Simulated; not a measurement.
# What PBE and CCSD(T) cost for Si2NH6

Si2NH6 has 9 atoms, and is taken here with a charge of +1 and with spin multiplicity 1. A run at the CCSD(T)/def2-TZVPP level (199 basis functions) finished in 34 s, on 2 threads of an Arm Neoverse V2. Every run below took under a minute.

Neighbour distances: Si–Si 2.24 Å, Si–N 1.89 Å, Si–H 1.47 Å, N–H 1.02 Å. Single points, computed with an electronic-structure code. Settings: def2-TZVPP (199 functions). Each run used 2 threads of an Arm Neoverse V2.

| Method | Energy (hartree) | Correlation energy (hartree) | HOMO–LUMO gap (eV) | Wall time | Notes |
| --- | --- | --- | --- | --- | --- |
| PBE-D4 | −636.76061 | – | – | 1.9 s |  |
| r²SCAN-D4 | −637.04437 | – | – | 3.6 s |  |
| B3LYP-D4 | −637.18518 | – | – | 2.5 s |  |
| PBE0-D4 | −636.82374 | – | 7.29 | 2.7 s |  |
| ωB97M-V | −637.05335 | – | – | 8.5 s |  |
| CCSD(T) | −636.12605 | −0.50572 | – | 34 s | 11 frozen orbitals |

With matching settings and hardware, r²SCAN-D4 took about 1.9 times as long as PBE-D4, ωB97M-V about 4.5 times and CCSD(T) about 18 times.

The CCSD(T) run was launched with `dft run in.yaml --threads 2 --pin off --events-out ev --progress --plain --max-ram 4352MiB`.

Each time is the wall time of a single run on a shared host, where other jobs can slow it. The program was a development build of December 2026, and later builds may differ in speed. Unless noted, its times include a search for a lower state from other starts. The results hold for the settings shown, and need not be converged.
